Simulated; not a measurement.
# Sc3Bi at 2 levels of theory: results, times and hardware

The system is a crystal of composition Sc3Bi. A relaxation of cell and atoms at the r²SCAN level (4 atoms, 10×10×10 k mesh) took 76 s, on 1 thread of an Arm Neoverse V2. Every run below took under five minutes.

Starting cell: 4 atoms, space group Pm-3m, edges of 4.555 Å, angles of 90°, 23.62 Å³ per atom. Relaxations of cell and atoms, run with an electronic-structure code. Settings: a 10×10×10 k mesh; no spin polarisation.

| Method | Basis | Relaxed volume (Å³/atom) | Gap (eV) | Wall time | Hardware |
| --- | --- | --- | --- | --- | --- |
| PBE | PAW, 420 eV | 23.90 | none | 26 s | 1 thread, Intel Xeon 6975P-C (Granite Rapids) |
| r²SCAN | PAW, 500 eV | 23.76 | none | 76 s | 1 thread, Arm Neoverse V2 |

No cost ratio is given, since the runs differ in hardware and settings.

The r²SCAN run was launched with `dft run input.yaml --threads 1 --pin off --max-ram 2560MiB --backend cpu --events-out ev --progress --plain --runs-dir out`.

Times are wall-clock times, each measured once on a shared host, where other jobs can slow it. The program was a development build of December 2026, and later builds may differ in speed. Results belong to these settings; their convergence is not shown here.
